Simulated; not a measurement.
# What r²SCAN and CCSD(T) cost for C5H7BFN

C5H7BFN (SMILES CBn1cccc1F) has 15 atoms, and is taken here as neutral and with spin multiplicity 1. A run at the CCSD(T)/def2-SVP level (147 basis functions) finished in 1.7 min, on 2 threads of an AMD EPYC 7R43 (Zen 3). Every run below took under five minutes.

Neighbour distances include: C–F 1.33 Å, C–N 1.39 to 1.41 Å, C–C 1.36 to 1.44 Å, B–N 1.44 Å. Single points, run with an electronic-structure code. Each one ran with 2 threads of an AMD EPYC 7R43 (Zen 3).

| Method | Basis | Energy (hartree) | Correlation energy (hartree) | Wall time | Notes |
| --- | --- | --- | --- | --- | --- |
| MP2 | def2-TZVPP (346 functions) | −373.49355 | −1.35064 | 28 s | 8 frozen orbitals |
| CCSD(T) | def2-SVP (147 functions) | −372.90397 | −1.18318 | 1.7 min | 8 frozen orbitals |

No cost ratio is given, since the runs differ in settings.

Another geometry was used too. Neighbour distances include: C–F 1.34 Å, C–N 1.38 Å, C–C 1.35 to 1.43 Å, B–N 1.43 Å. Single point, computed with an electronic-structure code. Settings: def2-SVP (147 functions); no search from other starts. r²SCAN-D4 took 5.1 s on 2 threads of an AMD EPYC 7R43 (Zen 3). Result: energy −373.72031 hartree, HOMO–LUMO gap 3.65 eV.

The CCSD(T)/def2-SVP run was launched with `dft run input.yaml --threads 2 --pin off --max-ram 5220MiB --events-out events.jsonl --progress --plain --runs-dir runs`.

Times are wall-clock times, each measured once on a shared host, where other jobs can slow it. The times of the program are those of a development build of December 2026. Unless noted, its times include a search for a lower state from other starts. Results belong to these settings; their convergence is not shown here.
